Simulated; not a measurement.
# Timings for C6H8FN: HF and r²SCAN

C6H8FN (SMILES C=CC1C=NCC1F) has 16 atoms, and is taken here as neutral and with spin multiplicity 1. A run at the r²SCAN-D4/def2-SVP level (152 basis functions) finished in 2.2 s, on 4 threads of an Arm Neoverse V1. Every run below took under ten seconds.

Neighbour distances: C–F 1.38 Å, C–N 1.26 to 1.44 Å, C–C 1.32 to 1.55 Å, C–H 1.08 to 1.09 Å. Single points, computed with an electronic-structure code. Hardware for each run: 4 threads of an Arm Neoverse V1.
- r²SCAN-D4 (def2-SVP, 152 functions; no search from other starts): 2.2 s; energy −387.49100 hartree
- HF (STO-3G, 48 functions): 0.22 s; energy −380.81222 hartree

No cost ratio is given, since the runs differ in settings.

The r²SCAN-D4/def2-SVP run was launched with `dft run input.yaml --threads 4 --pin off --max-ram 7830MiB --events-out events.jsonl --progress --plain --runs-dir runs`.

Times are wall-clock times, each measured once on a shared host, where other jobs can slow it. The times of the program are those of a development build of December 2026. Unless noted, its times include a search for a lower state from other starts. The results hold for the settings shown, and need not be converged.
